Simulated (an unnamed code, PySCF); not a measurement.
# What CCSD(T) cost for C2H5F3Si

C2H5F3Si (SMILES C[SiH2]C(F)(F)F) has 11 atoms, and is taken here as neutral and with spin multiplicity 1. A run at the CCSD(T)/def2-TZVPP level (267 basis functions) finished in 5.7 min in the unnamed code, on 4 threads of an Arm Neoverse V1.

Neighbour distances: Si–C 1.86 to 1.93 Å, C–F 1.34 to 1.35 Å, Si–H 1.48 Å, C–H 1.09 Å. Single points, run with the unnamed code. Hardware for each run: 4 threads of an Arm Neoverse V1.

| Method | Basis | Energy (hartree) | Correlation energy (hartree) | HOMO–LUMO gap (eV) | Dipole (D) | Wall time | Notes |
| --- | --- | --- | --- | --- | --- | --- | --- |
| LDA | def2-TZVPP (267 functions) | −664.63600 | – | 7.24 | – | 1.4 s |  |
| revPBE-D4 | def2-TZVPP (267 functions) | −668.26550 | – | 7.32 | – | 2.1 s |  |
| B97M-V | def2-TZVPP (267 functions) | −668.24879 | – | 7.89 | – | 9.5 s |  |
| r²SCAN-D4 | def2-TZVPP (267 functions) | −668.23922 | – | 8.12 | 2.61 | 5.5 s | also forces |
| HSE06-D4 | def2-TZVPP (267 functions) | −667.91217 | – | 8.88 | – | 3.7 s |  |
| LC-ωPBE | def2-TZVPP (267 functions) | −668.13371 | – | 14.51 | – | 2.8 s |  |
| PBE0-D4 | def2-TZVPP (267 functions) | −667.93571 | – | 9.66 | – | 3.3 s |  |
| B2PLYP | def2-TZVPP (267 functions) | −668.07889 | – | – | – | 6.5 s | 10 frozen orbitals |
| MP2 | def2-QZVPP (505 functions) | −667.41842 | −1.30825 | – | – | 26 s | 10 frozen orbitals |
| RPA@PBE | def2-TZVPP (267 functions) | −667.90540 | −1.90167 | – | – | 6.5 s | 10 frozen orbitals |
| CCSD(T) | def2-TZVPP (267 functions) | −667.36514 | −1.28043 | – | – | 5.7 min | 10 frozen orbitals |

With matching settings and hardware, B2PLYP/def2-TZVPP took about 4.8 times as long as LDA/def2-TZVPP, RPA@PBE/def2-TZVPP about 4.8 times and CCSD(T)/def2-TZVPP about 250 times. No ratio to LDA/def2-TZVPP is drawn for r²SCAN-D4/def2-TZVPP or MP2/def2-QZVPP, since the runs differ in settings.

Another geometry was used too. Neighbour distances: Si–C 1.87 to 1.93 Å, C–F 1.34 Å, Si–H 1.49 Å, C–H 1.10 Å. NMR calculations, computed with PySCF 2.14.0 (with in-house routines). Settings: density fitting.

| Method | Basis | Mean C shielding (ppm) | Mean H shielding (ppm) | HOMO–LUMO gap (eV) | Hardware | Notes |
| --- | --- | --- | --- | --- | --- | --- |
| PBE | pcSseg-2 (293 functions) | 112.3 | 29.23 | 7.15 | 1 thread, Arm Neoverse V2 |  |
| PBE0 | pcSseg-1 (134 functions) | 121.9 | 29.24 | 10.15 | 1 thread, Intel Xeon Platinum 8559C (Emerald Rapids) | continuum solvent, methanol |

The CCSD(T)/def2-TZVPP run was launched with `dft run in.yaml --threads 4 --pin off --events-out ev --progress --plain --max-ram 10444MiB`.

Times are wall-clock times, each measured once on a host shared with other jobs, which makes it rough. The times of the unnamed code are those of a development build of December 2026. Unless noted, its times include a search for a lower state from other starts. Results belong to these settings; their convergence is not shown here.
